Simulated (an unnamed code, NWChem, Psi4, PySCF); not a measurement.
How long does CCSD(T) take for NaCl?

NaCl has 2 atoms, and is taken here with a charge of +1 and with spin multiplicity 2. A run at the CCSD(T)/aug-cc-pVTZ level (100 basis functions) needed 24 s in the unnamed code, on 1 thread of an Arm Neoverse V1.

Neighbour distances: Na–Cl 2.36 Å. Single points, computed with the unnamed code. Settings: unrestricted.

Method    Basis                        Energy (hartree)  Correlation energy (hartree)  Wall time  Hardware                                       Notes
BLYP      aug-cc-pVTZ (100 functions)  −622.24752        –                             23 s       1 thread, Arm Neoverse V1
PBE       aug-cc-pVTZ (100 functions)  −621.93897        –                             21 s       1 thread, Arm Neoverse V1
r²SCAN    aug-cc-pVTZ (100 functions)  −622.18800        –                             49 s       1 thread, Arm Neoverse V1
HF        aug-cc-pVTZ (100 functions)  −621.16115        –                             4.8 s      1 thread, Arm Neoverse V1
B3LYP     aug-cc-pVTZ (100 functions)  −622.27601        –                             12 s       1 thread, Arm Neoverse V1
PBE0      aug-cc-pVTZ (100 functions)  −621.99556        –                             14 s       1 thread, Arm Neoverse V1
ωB97M-V   aug-cc-pVTZ (100 functions)  −622.21143        –                             1.9 min    1 thread, Arm Neoverse V1
B2PLYP    aug-cc-pVTZ (100 functions)  −622.01029        –                             19 s       1 thread, Arm Neoverse V1                      6 frozen orbitals
MP2       aug-cc-pVTZ (100 functions)  −621.33515        −0.17400                      6.3 s      1 thread, Arm Neoverse V1                      6 frozen orbitals
RPA@PBE   aug-cc-pVTZ (100 functions)  −621.47172        −0.32238                      33 s       1 thread, Arm Neoverse V1                      6 frozen orbitals
CCSD(T)   aug-cc-pVTZ (100 functions)  −621.36511        −0.20396                      24 s       1 thread, Arm Neoverse V1                      6 frozen orbitals
CCSDT     6-31G* (38 functions)        −621.23241        −0.12847                      5.4 s      1 thread, Arm Neoverse V2                      6 frozen orbitals
CCSDT(Q)  6-31G* (38 functions)        −621.23251        −0.12857                      13 s       1 thread, Arm Neoverse V2                      6 frozen orbitals
full CI   STO-3G (18 functions)        −614.38144        –                             1.3 s      1 thread, Intel Xeon 6975P-C (Granite Rapids)  6 frozen orbitals

No ratio to PBE/aug-cc-pVTZ is drawn for the higher levels, because of different hardware or settings or searches for a lower state. MP2/aug-cc-pVTZ gives 85 % of the correlation energy of CCSD(T)/aug-cc-pVTZ.

The geometry is the same as above. Single points, computed with Psi4 1.11. Settings: aug-cc-pVTZ (100 functions); unrestricted.

Method   Energy (hartree)  Correlation energy (hartree)  Notes
PBE      −621.93897        –
r²SCAN   −622.18795        –
HF       −621.16115        –                             also forces
B3LYP    −622.27601        –
B2PLYP   −622.01029        –                             6 frozen orbitals; density fitting for correlation
MP2      −621.33515        −0.17400                      6 frozen orbitals
MP3      −621.35721        −0.19606                      6 frozen orbitals
CCSD(T)  −621.36511        −0.20396                      6 frozen orbitals

No ratio to PBE is drawn for the higher levels, since the runs differ in hardware or settings. MP2 gives 85 % of the correlation energy of CCSD(T).

The geometry is the same as above. Single points, computed with PySCF 2.14.0. Settings: STO-6G (18 functions); unrestricted. Each one ran with 1 thread of an Arm Neoverse V1.

Method   Energy (hartree)  Correlation energy (hartree)  Notes
PBE      −619.76710        –
r²SCAN   −620.07158        –
PBE0     −619.86612        –
B2PLYP   −619.84492        –                             6 frozen orbitals
MP2      −619.16050        −0.03958                      6 frozen orbitals
CISD     −619.16162        −0.04070                      6 frozen orbitals
CCSD(T)  −619.16343        −0.04251                      6 frozen orbitals
CCSDT    −619.16343        −0.04251                      6 frozen orbitals

No ratio to PBE is drawn for the higher levels, because of a very short run.

The geometry is the same as above. Single points, run with NWChem 7.3.0. Settings: aug-cc-pVTZ (100 functions); unrestricted.

Method  Energy (hartree)  Correlation energy (hartree)  Notes
PBE     −621.93897        –
r²SCAN  −622.18800        –
HF      −621.16115        –
ωB97X   −622.24084        –
B2PLYP  −622.01029        –                             6 frozen orbitals
MP2     −621.33515        −0.17400                      6 frozen orbitals

The CCSD(T)/aug-cc-pVTZ (unnamed code) run was launched with:
    dft run in.yaml --threads 1 --pin off --max-ram 3480MiB --events-out events.jsonl --progress --plain --runs-dir runs

Each time is the wall time of a single run on a host shared with other jobs, which makes it rough. The times of the unnamed code are those of a development build of December 2026. Unless noted, its times include a search for a lower state from other starts. Results belong to these settings; their convergence is not shown here.
